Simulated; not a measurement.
# NaCdTl2 at 2 levels of theory: results, times and hardware

The system is a crystal of composition NaCdTl2. A relaxation of cell and atoms at the r²SCAN level (4 atoms, 12×12×12 k mesh) finished in 81 s, on 1 thread of an Arm Neoverse V1.

Starting cell: 4 atoms, space group Fm-3m, edges of 5.285 Å, angles of 60°, 26.10 Å³ per atom. Relaxations of cell and atoms, computed with an electronic-structure code. Settings: a 12×12×12 k mesh; no spin polarisation.

| Method | Basis | Relaxed volume (Å³/atom) | Gap (eV) | Wall time | Hardware |
| --- | --- | --- | --- | --- | --- |
| PBE | PAW, 420 eV | 27.50 | none | 58 s | 1 thread, Intel Xeon Platinum 8259CL (Cascade Lake) |
| r²SCAN | PAW, 500 eV | 25.96 | none | 81 s | 1 thread, Arm Neoverse V1 |

No cost ratio is given, since the runs differ in hardware and settings.

The r²SCAN run was launched with `dft run input.yaml --threads 1 --pin off --max-ram 2560MiB --backend cpu --events-out ev --progress --plain --runs-dir out`.

Each time is the wall time of a single run on a shared host, where other jobs can slow it. The times of the program are those of a development build of December 2026. Results belong to these settings; their convergence is not shown here.
